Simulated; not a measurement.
# The cost of calculations on B3H3O

B3H3O has 7 atoms, and is taken here with a charge of +1 and with spin multiplicity 2. A run at the CCSD(T)/def2-TZVPP level (166 basis functions) needed 98 s, on 2 threads of an Arm Neoverse V1. Every run below took under five minutes.

Neighbour distances: B–O 1.36 to 1.40 Å, B–B 1.59 to 1.63 Å, B–H 1.18 to 1.20 Å. Single points, run with an electronic-structure code. Settings: unrestricted. Each one ran with 2 threads of an Arm Neoverse V1.

| Method | Basis | Energy (hartree) | Correlation energy (hartree) | Wall time | Notes |
| --- | --- | --- | --- | --- | --- |
| PBE-D4 | def2-TZVPP (166 functions) | −151.04907 | – | 3.2 s |  |
| r²SCAN-D4 | def2-TZVPP (166 functions) | −151.16716 | – | 6.0 s |  |
| B3LYP-D4 | def2-TZVPP (166 functions) | −151.27458 | – | 3.5 s |  |
| PBE0-D4 | def2-TZVPP (166 functions) | −151.06343 | – | 3.4 s |  |
| ωB97M-V | def2-TZVPP (166 functions) | −151.18975 | – | 12 s |  |
| B2PLYP | def2-TZVPP (166 functions) | −151.12812 | – | 5.0 s | 4 frozen orbitals |
| MP2 | def2-QZVPP (318 functions) | −150.90088 | −0.51153 | 23 s | 4 frozen orbitals |
| CCSD(T) | def2-TZVPP (166 functions) | −150.91091 | −0.52888 | 98 s | 4 frozen orbitals |

No ratio to PBE-D4/def2-TZVPP is drawn for the higher levels, because of different settings or searches for a lower state.

The CCSD(T)/def2-TZVPP run was launched with `dft run in.yaml --threads 2 --pin off --events-out ev --progress --plain --max-ram 4352MiB`.

Each time is the wall time of a single run on a host shared with other jobs, which makes it rough. The times of the program are those of a development build of December 2026. Unless noted, its times include a search for a lower state from other starts. The results hold for the settings shown, and need not be converged.
